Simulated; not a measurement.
# How long does CCSD(T) take for C5H7BF2S?

C5H7BF2S (SMILES CC1(B(F)F)CC=CS1) has 16 atoms, and is taken here as neutral and with spin multiplicity 1. A run at the CCSD(T)/def2-SVP level (165 basis functions) took 2.1 min, on 2 threads of an Intel Xeon at 2.7 GHz.

Neighbour distances include: C–S 1.77 to 1.91 Å, B–F 1.33 Å, C–C 1.34 to 1.55 Å, B–C 1.57 Å. Single points, run with an electronic-structure code. Each run used 2 threads of an Intel Xeon at 2.7 GHz.

| Method | Basis | Energy (hartree) | Correlation energy (hartree) | Wall time | Notes |
| --- | --- | --- | --- | --- | --- |
| MP2 | def2-TZVPP (388 functions) | −816.39089 | −1.58841 | 30 s | 13 frozen orbitals |
| CCSD(T) | def2-SVP (165 functions) | −815.53966 | −1.36349 | 2.1 min | 13 frozen orbitals |

No ratio is drawn from the two times, since the runs differ in settings.

Another geometry was used too. Neighbour distances include: C–S 1.75 to 1.89 Å, B–F 1.32 Å, C–C 1.32 to 1.54 Å, B–C 1.58 Å. Single point, computed with an electronic-structure code. Settings: def2-SVP (165 functions); no search from other starts. r²SCAN-D4 took 3.3 s on 2 threads of an Intel Xeon at 2.7 GHz. Result: energy −816.90859 hartree.

The CCSD(T)/def2-SVP run was launched with `dft run input.yaml --threads 2 --pin off --max-ram 5220MiB --events-out events.jsonl --progress --plain --runs-dir runs`.

Times are wall-clock times, each measured once on a shared host, where other jobs can slow it. The program was a development build of December 2026, and later builds may differ in speed. Unless noted, its times include a search for a lower state from other starts. The results hold for the settings shown, and need not be converged.
